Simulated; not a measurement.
# The cost of calculations on ScHf7O16

The system is a supercell of composition ScHf7O16 with a charge of −1 per cell. A run at the HSE06 level (24 atoms, 1×1×1 shifted k mesh) took 11 s, on one NVIDIA H100 GPU and 2 threads of an AMD EPYC 7R13 (Zen 3), building on an earlier run. Every run below took under a minute.

Cell: 24 atoms, edges of 7.192, 7.352 and 7.330 Å, angles of 58.7°, 60.8° and 60.5°, 11.41 Å³ per atom. Single points with forces, run with an electronic-structure code. Settings: a 1×1×1 shifted k mesh; no spin polarisation. Hardware for each run: one NVIDIA H100 GPU and 2 threads of an AMD EPYC 7R13 (Zen 3).

| Method | Basis | Gap (eV) | Largest force (eV/Å) | Wall time | Notes |
| --- | --- | --- | --- | --- | --- |
| PBE | PAW (an earlier set), 550 eV | 4.45 | 0.010 | 4.5 s |  |
| r²SCAN | PAW (an earlier set), 500 eV | 4.95 | 0.148 | 3.0 s |  |
| HSE06 | PAW (an earlier set), 420 eV | 6.18 | 0.173 | 11 s | started from an earlier run; also populations and analysis of states |

No ratio to PBE is drawn for r²SCAN or HSE06, since the runs differ in settings.

Times are wall-clock times, each measured once on a host shared with other jobs, which makes it rough. Other jobs may have used the GPU too. The program was a development build of December 2026, and later builds may differ in speed. Gaps lie between the cell's highest filled and lowest empty level on the k mesh. The 1×1×1 mesh is coarse, and a denser one would cost more. The results hold for the settings shown, and need not be converged.
